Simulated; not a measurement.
# What HF and r²SCAN cost for C2HInLiO

C2HInLiO has 6 atoms, and is taken here as neutral and with spin multiplicity 2. A run at the r²SCAN-D4/def2-SVP level (82 basis functions) took 8.4 s, on 1 thread of an Intel Xeon at 2.5 GHz (Skylake/Cascade Lake). Every run below took under a minute.

Neighbour distances include: In–O 2.21 Å, In–C 2.36 Å, C–O 1.37 Å, C–C 1.28 Å. Single points, run with an electronic-structure code. Settings: unrestricted. Each one ran with 1 thread of an Intel Xeon at 2.5 GHz (Skylake/Cascade Lake).

| Method | Basis | Energy (hartree) | Wall time | Notes |
| --- | --- | --- | --- | --- |
| r²SCAN-D4 | def2-SVP (82 functions) | −349.52272 | 8.4 s | no search from other starts; core potential |
| HF | STO-3G (48 functions) | −5839.37022 | 14 s |  |

No ratio is drawn from the two times, since the runs differ in settings. ⟨S²⟩ of the unrestricted determinant reaches 1.12, against 0.75 for a pure spin state.

The r²SCAN-D4/def2-SVP run was launched with `dft run input.yaml --threads 1 --pin off --max-ram 2610MiB --events-out events.jsonl --progress --plain --runs-dir runs`.

Times are wall-clock times, each measured once on a shared host, where other jobs can slow it. The program was a development build of December 2026, and later builds may differ in speed. Unless noted, its times include a search for a lower state from other starts. The results hold for the settings shown, and need not be converged.
